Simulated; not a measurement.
The cost of calculations on CHClFSi2

CHClFSi2 (SMILES F[Si](Cl)C=[Si]) has 6 atoms, and is taken here as neutral and with spin multiplicity 2. A run at the MP2/def2-TZVPP level (202 basis functions) needed 17 s, on 2 threads of an Arm Neoverse V2. Every run below took under a minute.

Neighbour distances: Si–Cl 2.08 Å, Si–F 1.65 Å, Si–C 1.73 to 1.83 Å, C–H 1.10 Å. Single points, computed with an electronic-structure code. Settings: unrestricted. Hardware for each run: 2 threads of an Arm Neoverse V2.

Method   Basis                       Energy (hartree)  Correlation energy (hartree)  Dipole (D)  Wall time  Notes
PBE0     def2-TZVPD (218 functions)  −1177.30258       –                             2.62        18 s       also forces
MP2      def2-TZVPP (202 functions)  −1176.14291       −0.77646                      –           17 s       17 frozen orbitals
CCSD(T)  def2-SVP (87 functions)     −1175.47783       −0.65145                      –           15 s       17 frozen orbitals

No ratio to PBE0/def2-TZVPD is drawn for MP2/def2-TZVPP or CCSD(T)/def2-SVP, since the runs differ in settings.

Another geometry was used too. Neighbour distances: Si–Cl 2.06 Å, Si–F 1.63 Å, Si–C 1.79 to 1.84 Å, C–H 1.08 Å. Single point, computed with an electronic-structure code. Settings: def2-SVP (87 functions); unrestricted; no search from other starts. r²SCAN-D4 took 4.2 s on 2 threads of an Arm Neoverse V2. Result: energy −1177.15815 hartree.

The MP2/def2-TZVPP run was launched with:
    dft run input.yaml --threads 2 --pin off --max-ram 4350MiB --events-out events.jsonl --progress --plain --runs-dir runs

Times are wall-clock times, each measured once on a shared host, where other jobs can slow it. The times of the program are those of a development build of December 2026. Unless noted, its times include a search for a lower state from other starts. The results hold for the settings shown, and need not be converged.
